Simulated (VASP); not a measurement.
The cost of calculations on CuGa15P16

The system is a supercell of composition CuGa15P16. A run at the HSE06 level (32 atoms, 1×1×1 shifted k mesh) finished in 15 min in VASP, with 1 MPI rank on an AMD EPYC (Zen 5).

Cell: 32 atoms, edges of 9.442 Å, angles of 109.5°, 20.25 Å³ per atom. Single points with forces and stress, run with VASP 6.6.1. Settings: a 1×1×1 shifted k mesh; no spin polarisation; symmetry off.

Method  Basis                      Gap (eV)  Pressure (GPa)  Largest force (eV/Å)  Wall time  Hardware                      Notes
PBE     PAW (Cu, Ga_d, P), 400 eV  –         1.8             0.033                 4.6 min    1 MPI rank, Intel Xeon
r²SCAN  PAW (Cu, Ga_d, P), 440 eV  –         −0.6            0.091                 15 min     1 MPI rank, Intel Xeon
HSE06   PAW (Cu, Ga_d, P), 400 eV  0.70      −0.5            0.185                 15 min     1 MPI rank, AMD EPYC (Zen 5)  PRECFOCK = Fast

No ratio to PBE is drawn for r²SCAN or HSE06, since the runs differ in hardware or settings. The times of r²SCAN and HSE06 include a first step with PBE, which took 6.5 min and 3.7 min.

Each step of the HSE06 run was launched with:
    mpirun -np 1 vasp_std > vasp.out

Times are wall-clock times, each measured once on a host shared with other jobs, which makes it rough. Gaps lie between the cell's highest filled and lowest empty level on the k mesh. The 1×1×1 mesh is coarse, and a denser one would cost more. Results belong to these settings; their convergence is not shown here.
